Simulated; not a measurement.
The cost of calculations on AlGeH5O

AlGeH5O has 8 atoms, and is taken here as neutral and with spin multiplicity 1. A run at the CCSD(T)/def2-TZVP level (146 basis functions) took 30 s, on 2 threads of an Arm Neoverse V1. Every run below took under a minute.

Neighbour distances include: Al–Ge 2.60 Å, Al–O 1.64 Å, Ge–H 1.61 to 1.84 Å, Al–H 1.53 to 1.73 Å. Single points, computed with an electronic-structure code. Each one ran with 2 threads of an Arm Neoverse V1.

Method     Basis                    Energy (hartree)  Wall time  Notes
r²SCAN-D4  def2-SVP (89 functions)  −2397.21225       1.8 s      no search from other starts
HF         STO-3G (37 functions)    −2367.43008       0.16 s

No cost ratio is given, since the runs differ in settings.

Another geometry was used too. Neighbour distances include: Al–Ge 2.61 Å, Al–O 1.71 Å, Ge–H 1.60 to 1.70 Å, Al–H 1.58 to 1.80 Å. Single point, computed with an electronic-structure code. Settings: def2-TZVP (146 functions). CCSD(T) (15 frozen orbitals) took 30 s on 2 threads of an Arm Neoverse V1. Result: energy −2395.75482 hartree, correlation energy −0.62904 hartree.

The CCSD(T)/def2-TZVP run was launched with:
    dft run input.yaml --threads 2 --pin off --max-ram 4350MiB --events-out events.jsonl --progress --plain --runs-dir runs

Each time is the wall time of a single run on a shared host, where other jobs can slow it. The program was a development build of December 2026, and later builds may differ in speed. Unless noted, its times include a search for a lower state from other starts. The results hold for the settings shown, and need not be converged.
